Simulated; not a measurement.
# How long does ωB97X-V take for Si2H3SCl?

Si2H3SCl has 7 atoms, and is taken here with a charge of +1 and with spin multiplicity 2. A run at the ωB97X-V/def2-SVPD level (126 basis functions) finished in 68 s, on 2 threads of an Arm Neoverse N1.

Neighbour distances: Si–Cl 2.05 Å, Si–S 2.13 to 2.17 Å, Si–Si 2.24 Å, Si–H 1.48 Å. Single point, run with an electronic-structure code. Settings: cc-pVDZ (87 functions); unrestricted. B97 took 28 s on 2 threads of an Arm Neoverse N1. Result: energy −1438.72257 hartree.

Another geometry was used too. Neighbour distances: Si–Cl 2.04 Å, Si–S 2.22 to 2.38 Å, Si–Si 2.40 Å, Si–H 1.18 to 1.42 Å. The geometry need not be a minimum. Single point with forces, run with an electronic-structure code. Settings: def2-SVPD (126 functions); unrestricted. ωB97X-V took 68 s on 2 threads of an Arm Neoverse N1. Result: energy −1438.19098 hartree.

The ωB97X-V/def2-SVPD run was launched with `dft run in.yaml --threads 2 --pin off --events-out ev --progress --plain --max-ram 4352MiB`.

Times are wall-clock times, each measured once on a host shared with other jobs, which makes it rough. The program was a development build of December 2026, and later builds may differ in speed. Unless noted, its times include a search for a lower state from other starts. Results belong to these settings; their convergence is not shown here.
